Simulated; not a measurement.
# Timings for C2F2Si: HF and r²SCAN

C2F2Si has 5 atoms, and is taken here as neutral and with spin multiplicity 1. A run at the r²SCAN-D4/def2-SVP level (74 basis functions) finished in 5.1 s, on 1 thread of an AMD EPYC (Zen 3).

Neighbour distances: Si–F 1.62 Å, C–C 1.16 Å. No bond of normal length joins C2 and SiF2, which come within 3.19 Å. Single points, run with an electronic-structure code. Hardware for each run: 1 thread of an AMD EPYC (Zen 3).

| Method | Basis | Energy (hartree) | Wall time | Notes |
| --- | --- | --- | --- | --- |
| r²SCAN-D4 | def2-SVP (74 functions) | −564.65128 | 5.1 s | no search from other starts |
| HF | STO-3G (29 functions) | −556.09722 | 1.3 s |  |

No ratio is drawn from the two times, since the runs differ in settings.

The r²SCAN-D4/def2-SVP run was launched with `dft run input.yaml --threads 1 --pin off --max-ram 2610MiB --events-out events.jsonl --progress --plain --runs-dir runs`.

Each time is the wall time of a single run on a host shared with other jobs, which makes it rough. The program was a development build of December 2026, and later builds may differ in speed. Unless noted, its times include a search for a lower state from other starts. Results belong to these settings; their convergence is not shown here.
